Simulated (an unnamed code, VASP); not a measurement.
# The cost of calculations on Ti2N2I2

The system is a disordered cell of composition Ti2N2I2. A run at the r²SCAN level (6 atoms, 4×4×3 shifted k mesh) took 8.0 min in VASP, with 1 MPI rank on an Intel Xeon Platinum 8375C (Ice Lake).

Cell: 6 atoms, edges of 6.123, 4.793 and 4.875 Å, angles of 81.7°, 113.2° and 96.9°, 21.63 Å³ per atom. Single point with forces and stress, run with the unnamed code. Settings: plane waves to 420 eV with PAW; a 3×4×4 k mesh; spin-polarised; PBE. Result: no gap, pressure −6.8 GPa, largest force 3.155 eV/Å, net moment 2.89 μB.

The forces show that the atoms are well away from equilibrium.

Another structure of this composition: 6 atoms, edges of 4.861, 4.901 and 6.358 Å, angles of 111°, 102.4° and 85.7°, 23.02 Å³ per atom. Single point with forces and stress, computed with VASP 6.6.1. Settings: plane waves to 580 eV with PAW (I, N, Ti_sv); a 4×4×3 shifted k mesh; no spin polarisation. r²SCAN took 8.0 min with 1 MPI rank on an Intel Xeon Platinum 8375C (Ice Lake). Result: no gap, pressure −12.0 GPa, largest force 3.459 eV/Å.

The forces show that the atoms are well away from equilibrium. The time of r²SCAN includes a first step with PBE, which took 2.5 min.

Each step of the r²SCAN run was launched with `mpirun -np 1 vasp_std > vasp.out`.

Each time is the wall time of a single run on a host shared with other jobs, which makes it rough. Results belong to these settings; their convergence is not shown here.
